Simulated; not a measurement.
# CH2OSe at 2 levels of theory: results, times and hardware

CH2OSe (SMILES O=C[SeH]) has 5 atoms, and is taken here as neutral and with spin multiplicity 3, which need not be its ground state. A run at the PBE0/def2-TZVPD level (152 basis functions) finished in 9.6 s, on 2 threads of an Arm Neoverse V1. Every run below took under ten seconds.

Neighbour distances: C–Se 1.93 Å, C–O 1.19 Å, Se–H 1.47 Å, C–H 1.11 Å. Single point, computed with an electronic-structure code. Settings: def2-TZVPD (152 functions); unrestricted. PBE0 took 9.6 s on 2 threads of an Arm Neoverse V1. Result: energy −2515.56916 hartree.

Another geometry was used too. Neighbour distances: C–Se 1.91 Å, C–O 1.19 Å, Se–H 1.44 Å, C–H 1.10 Å. Single point, run with an electronic-structure code. Settings: def2-SVP (70 functions); unrestricted; no search from other starts. r²SCAN-D4 took 2.0 s on 2 threads of an Arm Neoverse V1. Result: energy −2515.48302 hartree.

The PBE0/def2-TZVPD run was launched with `dft run input.yaml --threads 2 --pin off --max-ram 4350MiB --events-out events.jsonl --progress --plain --runs-dir runs`.

Each time is the wall time of a single run on a host shared with other jobs, which makes it rough. The times of the program are those of a development build of December 2026. Unless noted, its times include a search for a lower state from other starts. The results hold for the settings shown, and need not be converged.
